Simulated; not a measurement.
# BeHfRh2: results and run times by method

The system is a crystal of composition BeHfRh2. A relaxation of cell and atoms at the r²SCAN level (4 atoms, 14×14×14 k mesh) finished in 2.8 min, on 1 thread of an Arm Neoverse V1.

Starting cell: 4 atoms, space group Fm-3m, edges of 4.342 Å, angles of 60°, 14.47 Å³ per atom. Relaxations of cell and atoms, run with an electronic-structure code. Settings: a 14×14×14 k mesh; no spin polarisation.

| Method | Basis | Relaxed volume (Å³/atom) | Gap (eV) | Wall time | Hardware |
| --- | --- | --- | --- | --- | --- |
| PBE | PAW, 420 eV | 14.46 | none | 43 s | 1 thread, Arm Neoverse V2 |
| r²SCAN | PAW, 500 eV | 14.17 | none | 2.8 min | 1 thread, Arm Neoverse V1 |

No ratio is drawn from the two times, since the runs differ in hardware and settings.

The r²SCAN run was launched with `dft run input.yaml --threads 1 --pin off --max-ram 2560MiB --backend cpu --events-out ev --progress --plain --runs-dir out`.

Each time is the wall time of a single run on a host shared with other jobs, which makes it rough. The program was a development build of December 2026, and later builds may differ in speed. Results belong to these settings; their convergence is not shown here.
